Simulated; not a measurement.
# How long does PBE0 take for C2H4B?

C2H4B (SMILES [BH+]C=C) has 7 atoms, and is taken here with a charge of +1 and with spin multiplicity 3, which need not be its ground state. A run at the PBE0/def2-TZVPD level (147 basis functions) took 5.7 s, on 1 thread of an Arm Neoverse V2. Every run below took under ten seconds.

Neighbour distances: C–C 1.36 Å, B–C 1.45 Å, C–H 1.09 to 1.10 Å, B–H 1.18 Å. Single point, run with an electronic-structure code. Settings: def2-TZVPD (147 functions); unrestricted. PBE0 took 5.7 s on 1 thread of an Arm Neoverse V2. Result: energy −102.87305 hartree.

Another geometry was used too. Neighbour distances: C–C 1.35 Å, B–C 1.43 Å, C–H 1.08 to 1.11 Å, B–H 1.15 Å. Single point, run with an electronic-structure code. Settings: def2-SVP (62 functions); unrestricted; no search from other starts. r²SCAN-D4 took 2.1 s on 1 thread of an Arm Neoverse V2. Result: energy −102.83084 hartree.

The PBE0/def2-TZVPD run was launched with `dft run input.yaml --threads 1 --pin off --max-ram 2610MiB --events-out events.jsonl --progress --plain --runs-dir runs`.

Times are wall-clock times, each measured once on a host shared with other jobs, which makes it rough. The program was a development build of December 2026, and later builds may differ in speed. Unless noted, its times include a search for a lower state from other starts. The results hold for the settings shown, and need not be converged.
